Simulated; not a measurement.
# CFMgO2: results and run times by method

CFMgO2 (SMILES [O][C+]1[O][Mg-]1[F]) has 5 atoms, and is taken here as neutral and with spin multiplicity 2. A run at the r²SCAN-D4/def2-SVP level (74 basis functions) finished in 3.9 s, on 1 thread of an Arm Neoverse V1. Every run below took under ten seconds.

Neighbour distances: Mg–F 1.71 Å, Mg–O 2.18 Å, Mg–C 2.34 Å, C–O 1.14 to 1.15 Å. Single points, run with an electronic-structure code. Settings: unrestricted. Hardware for each run: 1 thread of an Arm Neoverse V1.
- r²SCAN-D4 (def2-SVP, 74 functions; no search from other starts): 3.9 s; energy −488.05364 hartree
- HF (STO-3G, 29 functions): 0.38 s; energy −480.11003 hartree

No ratio is drawn from the two times, since the runs differ in settings.

The r²SCAN-D4/def2-SVP run was launched with `dft run input.yaml --threads 1 --pin off --max-ram 2610MiB --events-out events.jsonl --progress --plain --runs-dir runs`.

Each time is the wall time of a single run on a host shared with other jobs, which makes it rough. The times of the program are those of a development build of December 2026. Unless noted, its times include a search for a lower state from other starts. Results belong to these settings; their convergence is not shown here.
